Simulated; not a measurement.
The cost of calculations on AlGeSiH3F

AlGeSiH3F has 7 atoms, and is taken here with a charge of +1 and with spin multiplicity 1. A run at the r²SCAN-D4/def2-SVP level (97 basis functions) finished in 1.8 s, on 1 thread of an Intel Xeon 6975P-C (Granite Rapids).

Neighbour distances: Ge–Si 2.58 Å, Al–Ge 2.76 Å, Al–F 1.65 Å, Al–H 1.51 to 1.76 Å. Single points, run with an electronic-structure code. Each run used 1 thread of an Intel Xeon 6975P-C (Granite Rapids).

Method     Basis                    Energy (hartree)  HOMO–LUMO gap (eV)  Wall time  Notes
r²SCAN-D4  def2-SVP (97 functions)  −2709.65858       1.16                1.8 s      no search from other starts
HF         STO-3G (44 functions)    −2675.89228       –                   0.28 s

No ratio is drawn from the two times, since the runs differ in settings.

The r²SCAN-D4/def2-SVP run was launched with:
    dft run input.yaml --threads 1 --pin off --max-ram 2610MiB --events-out events.jsonl --progress --plain --runs-dir runs

Times are wall-clock times, each measured once on a host shared with other jobs, which makes it rough. The times of the program are those of a development build of December 2026. Unless noted, its times include a search for a lower state from other starts. The results hold for the settings shown, and need not be converged.
